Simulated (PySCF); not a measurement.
# Timings for C4H9GeNO3: ωB97X-D and PBE0

C4H9GeNO3 (SMILES CC(=O)[NH][GeH]1[O]CC[O]1) has 18 atoms, and is taken here as neutral and with spin multiplicity 1. An NMR calculation at the PBE0/pcSseg-1 level (222 basis functions) took 86 s in PySCF, on 1 thread of an Arm Neoverse N1.

Neighbour distances include: Ge–O 1.78 to 1.79 Å, Ge–N 1.85 Å, C–O 1.22 to 1.41 Å, C–N 1.36 Å. NMR calculations, run with PySCF 2.14.0 (with in-house routines). Settings: pcSseg-1 (222 functions); density fitting. Hardware for each run: 1 thread of an Arm Neoverse N1.
- PBE0 (continuum solvent, cyclohexane): 86 s; mean C shielding 99.8 ppm, mean H shielding 27.65 ppm, HOMO–LUMO gap 7.87 eV
- ωB97X-D: 1.9 min; mean C shielding 99.9 ppm, mean H shielding 27.90 ppm, HOMO–LUMO gap 11.60 eV

No cost ratio is given, since the runs differ in settings.

Times are wall-clock times, each measured once on a host shared with other jobs, which makes it rough. Results belong to these settings; their convergence is not shown here.
